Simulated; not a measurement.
# ZnO: results and run times by method

The system is a crystal of composition ZnO. A run at the r²SCAN level (12 atoms, 8×4×6 k mesh) needed 4.9 min, on 1 thread of an Intel Xeon Platinum 8259CL (Cascade Lake).

Cell: 12 atoms, space group Pmmn, edges of 3.350, 10.152 and 4.752 Å, angles of 90°, 13.47 Å³ per atom. Single points with forces, stress, bands on a path, DOS and populations, computed with an electronic-structure code. Settings: an 8×4×6 k mesh; no spin polarisation. Each run used 1 thread of an Intel Xeon Platinum 8259CL (Cascade Lake).

| Method | Basis | Gap (eV) | Pressure (GPa) | Largest force (eV/Å) | Wall time |
| --- | --- | --- | --- | --- | --- |
| PBE | PAW, 420 eV | 0.87 | 0.0 | 0.004 | 2.7 min |
| r²SCAN | PAW, 500 eV | 1.25 | −5.2 | 0.103 | 4.9 min |

No cost ratio is given, since the runs differ in settings.

The r²SCAN run was launched with `dft run input.yaml --threads 1 --pin off --max-ram 2560MiB --backend cpu --events-out ev --progress --plain --runs-dir out`.

Times are wall-clock times, each measured once on a host shared with other jobs, which makes it rough. The program was a development build of December 2026, and later builds may differ in speed. Gaps are read on the k mesh, which can miss the band edges. The results hold for the settings shown, and need not be converged.
